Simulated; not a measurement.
# C6H5BO at 3 levels of theory: results, times and hardware

C6H5BO (SMILES Bc1ccoc1C#C) has 13 atoms, and is taken here as neutral and with spin multiplicity 1. A run at the CCSD(T)/def2-SVP level (137 basis functions) finished in 65 s, on 2 threads of an Intel Xeon at 2.5 GHz (Skylake/Cascade Lake). Every run below took under five minutes.

Neighbour distances include: C–O 1.35 to 1.36 Å, C–C 1.21 to 1.45 Å, B–C 1.53 Å, C–H 1.07 to 1.09 Å. Single points, computed with an electronic-structure code. Each one ran with 2 threads of an Intel Xeon at 2.5 GHz (Skylake/Cascade Lake).

| Method | Basis | Energy (hartree) | Correlation energy (hartree) | Wall time | Notes |
| --- | --- | --- | --- | --- | --- |
| MP2 | def2-TZVPP (318 functions) | −330.93381 | −1.25258 | 32 s | 8 frozen orbitals |
| CCSD(T) | def2-SVP (137 functions) | −330.42500 | −1.11444 | 65 s | 8 frozen orbitals |

No cost ratio is given, since the runs differ in settings.

Another geometry was used too. Neighbour distances include: C–O 1.35 Å, C–C 1.20 to 1.43 Å, B–C 1.53 Å, C–H 1.05 to 1.07 Å. Single point, run with an electronic-structure code. Settings: def2-SVP (137 functions); no search from other starts. r²SCAN-D4 took 9.9 s on 2 threads of an Intel Xeon at 2.5 GHz (Skylake/Cascade Lake). Result: energy −331.17133 hartree, HOMO–LUMO gap 3.24 eV.

The CCSD(T)/def2-SVP run was launched with `dft run input.yaml --threads 2 --pin off --max-ram 5220MiB --events-out events.jsonl --progress --plain --runs-dir runs`.

Each time is the wall time of a single run on a shared host, where other jobs can slow it. The times of the program are those of a development build of December 2026. Unless noted, its times include a search for a lower state from other starts. Results belong to these settings; their convergence is not shown here.
